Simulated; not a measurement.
# How long does CCSD(T) take for C3H4BFN2?

C3H4BFN2 (SMILES Bn1nccc1F) has 11 atoms, and is taken here as neutral and with spin multiplicity 1. A run at the CCSD(T)/def2-SVP level (118 basis functions) needed 19 s, on 2 threads of an Intel Xeon Platinum 8259CL (Cascade Lake).

Neighbour distances include: C–F 1.31 Å, N–N 1.37 Å, C–N 1.31 to 1.38 Å, C–C 1.36 to 1.43 Å. Single points, computed with an electronic-structure code. Hardware for each run: 2 threads of an Intel Xeon Platinum 8259CL (Cascade Lake).
- MP2 (def2-TZVPP, 273 functions; 7 frozen orbitals): 12 s; energy −350.27726 hartree, correlation energy −1.20858 hartree
- CCSD(T) (def2-SVP, 118 functions; 7 frozen orbitals): 19 s; energy −349.70588 hartree, correlation energy −1.04347 hartree

No cost ratio is given, since the runs differ in settings.

Another geometry was used too. Neighbour distances include: C–F 1.33 Å, N–N 1.36 Å, C–N 1.30 to 1.37 Å, C–C 1.36 to 1.42 Å. Single point, computed with an electronic-structure code. Settings: def2-SVP (118 functions); no search from other starts. r²SCAN-D4 took 2.1 s on 2 threads of an Intel Xeon Platinum 8259CL (Cascade Lake). Result: energy −350.45054 hartree, HOMO–LUMO gap 4.20 eV.

The CCSD(T)/def2-SVP run was launched with `dft run input.yaml --threads 2 --pin off --max-ram 5220MiB --events-out events.jsonl --progress --plain --runs-dir runs`.

Times are wall-clock times, each measured once on a host shared with other jobs, which makes it rough. The program was a development build of December 2026, and later builds may differ in speed. Unless noted, its times include a search for a lower state from other starts. Results belong to these settings; their convergence is not shown here.
